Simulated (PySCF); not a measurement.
# Timings for C6H9N: OPBE and PBE0

C6H9N (SMILES [H]N=CC(C=C)=CC) has 16 atoms, and is taken here as neutral and with spin multiplicity 1. An NMR calculation at the PBE0/pcseg-1 level (143 basis functions) took 8.3 s in PySCF, on 1 thread of an Arm Neoverse V2.

Neighbour distances: C–N 1.26 Å, C–C 1.33 to 1.49 Å, N–H 1.02 Å, C–H 1.08 to 1.10 Å. NMR calculations, run with PySCF 2.14.0 (with in-house routines). Settings: density fitting. Each run used 1 thread of an Arm Neoverse V2.

| Method | Basis | Mean C shielding (ppm) | Mean H shielding (ppm) | HOMO–LUMO gap (eV) | Wall time | Notes |
| --- | --- | --- | --- | --- | --- | --- |
| OPBE | def2-SVP (143 functions) | 83.0 | 26.20 | 3.43 | 22 s | also field gradients and a triplet excitation |
| PBE0 | pcseg-1 (143 functions) | 74.6 | 26.15 | 5.28 | 8.3 s |  |

No ratio is drawn from the two times, since the runs differ in settings.

Each time is the wall time of a single run on a shared host, where other jobs can slow it. The results hold for the settings shown, and need not be converged.
